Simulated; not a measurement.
# CH2BClO: results and run times by method

CH2BClO (SMILES O=CBCl) has 6 atoms, and is taken here as neutral and with spin multiplicity 1. A run at the CCSD(T)/def2-TZVPP level (163 basis functions) needed 16 s, on 2 threads of an Intel Xeon Platinum 8375C (Ice Lake). Every run below took under a minute.

Neighbour distances include: B–Cl 1.73 Å, C–O 1.21 Å, B–C 1.58 Å, C–H 1.11 Å. Single points, computed with an electronic-structure code. Each run used 2 threads of an Intel Xeon Platinum 8375C (Ice Lake).

| Method | Basis | Energy (hartree) | Correlation energy (hartree) | HOMO–LUMO gap (eV) | Dipole (D) | Wall time | Notes |
| --- | --- | --- | --- | --- | --- | --- | --- |
| LDA | def2-TZVPP (163 functions) | −596.97974 | – | 2.22 | – | 0.80 s |  |
| revPBE-D4 | def2-TZVPP (163 functions) | −599.54122 | – | 2.44 | – | 1.1 s |  |
| B97M-V | def2-TZVPP (163 functions) | −599.52080 | – | 3.11 | – | 4.4 s |  |
| r²SCAN-D4 | def2-TZVPP (163 functions) | −599.54303 | – | 2.91 | 1.97 | 2.4 s | also forces |
| BHLYP-D4 | def2-TZVPP (163 functions) | −599.58340 | – | 7.60 | – | 1.6 s |  |
| HSE06-D4 | def2-TZVPP (163 functions) | −599.32316 | – | 4.15 | – | 1.7 s |  |
| PBE0-D4 | def2-TZVPP (163 functions) | −599.33832 | – | 4.94 | – | 1.5 s |  |
| PBE-QIDH | def2-TZVPP (163 functions) | −599.22854 | – | – | – | 2.8 s | 8 frozen orbitals |
| MP2 | def2-QZVPP (301 functions) | −598.89348 | −0.71945 | – | – | 7.5 s | 8 frozen orbitals |
| RPA@PBE | def2-TZVPP (163 functions) | −599.18889 | −1.08101 | – | – | 2.7 s | 8 frozen orbitals |
| CCSD(T) | def2-TZVPP (163 functions) | −598.88156 | −0.72634 | – | – | 16 s | 8 frozen orbitals |

On like hardware and at like settings, PBE-QIDH/def2-TZVPP took about 2.4 times as long as revPBE-D4/def2-TZVPP, RPA@PBE/def2-TZVPP about 2.3 times and CCSD(T)/def2-TZVPP about 14 times. No ratio to revPBE-D4/def2-TZVPP is drawn for r²SCAN-D4/def2-TZVPP or MP2/def2-QZVPP, since the runs differ in settings.

The CCSD(T)/def2-TZVPP run was launched with `dft run in.yaml --threads 2 --pin off --events-out ev --progress --plain --max-ram 4352MiB`.

Times are wall-clock times, each measured once on a shared host, where other jobs can slow it. The program was a development build of December 2026, and later builds may differ in speed. Unless noted, its times include a search for a lower state from other starts. Results belong to these settings; their convergence is not shown here.
